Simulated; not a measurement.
How long does PBE0 take for Zn12H32O12?

Zn12H32O12 has 56 atoms, and is taken here with a charge of +1 and with spin multiplicity 2. A run at the PBE0-D4/def2-SVP level (700 basis functions) took 17 s, on one NVIDIA H100 GPU and 4 threads of an AMD EPYC 7R13 (Zen 3).

Neighbour distances: Zn–Zn 2.60 to 3.01 Å, Zn–O 1.91 to 2.22 Å, Zn–H 1.54 to 1.81 Å, O–H 0.97 to 1.14 Å. No bond of normal length joins its 7 pieces, which come within 0.78 Å. Single points, computed with an electronic-structure code. Settings: def2-SVP (700 functions); unrestricted; no search from other starts; density fitting. Each one ran with one NVIDIA H100 GPU and 4 threads of an AMD EPYC 7R13 (Zen 3).

Method   Energy (hartree)  Wall time  Notes
PBE-D4   −22266.83310      8.0 s      started from an earlier run
PBE0-D4  −22267.15003      17 s

No ratio is drawn from the two times, since the runs differ in settings.

The PBE0-D4 run was launched with:
    dft run in.yaml --threads 4 --pin off --events-out ev --progress --plain --max-ram 41984MiB --backend cuda --devices 0, --max-vram 37GiB

Each time is the wall time of a single run on a shared host, where other jobs can slow it. Other jobs may have used the GPU too. The times of the program are those of a development build of December 2026. The results hold for the settings shown, and need not be converged.
